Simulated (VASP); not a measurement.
How long does r²SCAN take for VPO4?

The system is a periodic cell of composition VPO4. A run at the r²SCAN level (24 atoms, 4×5×7 k mesh) needed 21 min in VASP, on one NVIDIA H100 GPU and 4 MPI ranks on an AMD EPYC 7R13 (Zen 3).

Cell: 24 atoms, space group Pnma, edges of 8.650, 6.473 and 4.700 Å, angles of 90°, 10.96 Å³ per atom. Single points with forces, stress and field gradients, run with VASP 6.6.1. Settings: a 4×5×7 k mesh; no spin polarisation. Each one ran with one NVIDIA H100 GPU and 4 MPI ranks on an AMD EPYC 7R13 (Zen 3).

Method  Basis                     Gap (eV)  Pressure (GPa)  Largest force (eV/Å)  Wall time
PBE     PAW (O, P, V_sv), 520 eV  none      3.7             0.832                 6.1 min
r²SCAN  PAW (O, P, V_sv), 580 eV  0.01      −2.9            0.575                 21 min

No cost ratio is given, since the runs differ in settings. The forces show that the atoms are well away from equilibrium. The time of r²SCAN includes a first step with PBE, which took 7.7 min. A busy host probably lengthened the run of r²SCAN.

Each step of the r²SCAN run was launched with:
    mpirun -np 4 vasp_std > vasp.out

Times are wall-clock times, each measured once on a host shared with other jobs, which makes it rough. Other jobs may have used the GPU too. Gaps are read on the k mesh, which can miss the band edges. Results belong to these settings; their convergence is not shown here.
